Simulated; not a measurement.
# Timings for CF3Si: PBE, CCSD(T) and more

CF3Si has 5 atoms, and is taken here as neutral and with spin multiplicity 2. A run at the CCSD(T)/def2-SVP level (74 basis functions) needed 39 s, on 1 thread of an Arm Neoverse V1. Every run below took under a minute.

Neighbour distances: Si–F 1.60 Å, Si–C 1.90 Å. Single points, computed with an electronic-structure code. Settings: def2-SVP (74 functions); unrestricted. Each run used 1 thread of an Arm Neoverse V1.

| Method | Energy (hartree) | Correlation energy (hartree) | Wall time | Notes |
| --- | --- | --- | --- | --- |
| PBE | −626.25227 | – | 17 s |  |
| SVWN5 | −623.32361 | – | 6.6 s |  |
| r²SCAN | −626.56954 | – | 48 s |  |
| HF | −624.77462 | – | 7.5 s |  |
| CAM-B3LYP | −626.65637 | – | 18 s |  |
| PBE0-D4 | −626.28632 | – | 18 s |  |
| ωB97M-V | −626.63534 | – | 56 s |  |
| B2PLYP | −626.35783 | – | 31 s | 9 frozen orbitals |
| MP2 | −625.47086 | −0.69624 | 14 s | 9 frozen orbitals |
| RPA@PBE | −625.78820 | −1.06867 | 26 s | 9 frozen orbitals |
| CCSD(T) | −625.51402 | −0.73940 | 39 s | 9 frozen orbitals |

No ratio to PBE is drawn for the higher levels, because of different settings or searches for a lower state. ⟨S²⟩ of the unrestricted determinant reaches 1.43, against 0.75 for a pure spin state. MP2 gives 94 % of the correlation energy of CCSD(T).

The CCSD(T) run was launched with `dft run input.yaml --threads 1 --pin off --max-ram 3480MiB --events-out events.jsonl --progress --plain --runs-dir runs`.

Times are wall-clock times, each measured once on a host shared with other jobs, which makes it rough. The times of the program are those of a development build of December 2026. Unless noted, its times include a search for a lower state from other starts. Results belong to these settings; their convergence is not shown here.
